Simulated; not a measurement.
# C2H6BFOSi at 8 levels of theory: results, times and hardware

C2H6BFOSi has 12 atoms, and is taken here as neutral and with spin multiplicity 1. A run at the CCSD(T)/def2-TZVPP level (281 basis functions) needed 4.3 min, on 4 threads of an Arm Neoverse V2.

Neighbour distances include: Si–O 1.65 Å, Si–C 1.88 to 1.89 Å, B–Si 2.27 Å, B–F 1.33 Å. Single points, run with an electronic-structure code. Hardware for each run: 4 threads of an Arm Neoverse V2.

| Method | Basis | Energy (hartree) | Correlation energy (hartree) | HOMO–LUMO gap (eV) | Dipole (D) | Wall time | Notes |
| --- | --- | --- | --- | --- | --- | --- | --- |
| PBE-D4 | def2-TZVPP (281 functions) | −569.00613 | – | 4.94 | 1.98 | 2.8 s | also forces |
| r²SCAN-D4 | def2-TZVPP (281 functions) | −569.31028 | – | 5.59 | 2.04 | 5.5 s | also forces |
| B3LYP-D4 | def2-TZVPP (281 functions) | −569.51651 | – | 6.80 | 2.06 | 5.5 s | also forces |
| PBE0-D4 | def2-TZVPP (281 functions) | −569.05411 | – | 7.25 | – | 3.2 s |  |
| ωB97X-V | def2-TZVPP (281 functions) | −569.34326 | – | 11.81 | – | 8.5 s |  |
| B2PLYP | def2-TZVPP (281 functions) | −569.15385 | – | – | – | 6.0 s | 10 frozen orbitals |
| MP2 | def2-QZVPP (535 functions) | −568.53415 | −1.12126 | – | – | 26 s | 10 frozen orbitals |
| CCSD(T) | def2-TZVPP (281 functions) | −568.50819 | −1.11715 | – | – | 4.3 min | 10 frozen orbitals |

With matching settings and hardware, r²SCAN-D4/def2-TZVPP took about 2.0 times as long as PBE-D4/def2-TZVPP, and B3LYP-D4/def2-TZVPP about 2.0 times. No ratio to PBE-D4/def2-TZVPP is drawn for the other higher levels, since the runs differ in settings.

The CCSD(T)/def2-TZVPP run was launched with `dft run in.yaml --threads 4 --pin off --events-out ev --progress --plain --max-ram 10444MiB`.

Times are wall-clock times, each measured once on a host shared with other jobs, which makes it rough. The times of the program are those of a development build of December 2026. Unless noted, its times include a search for a lower state from other starts. The results hold for the settings shown, and need not be converged.
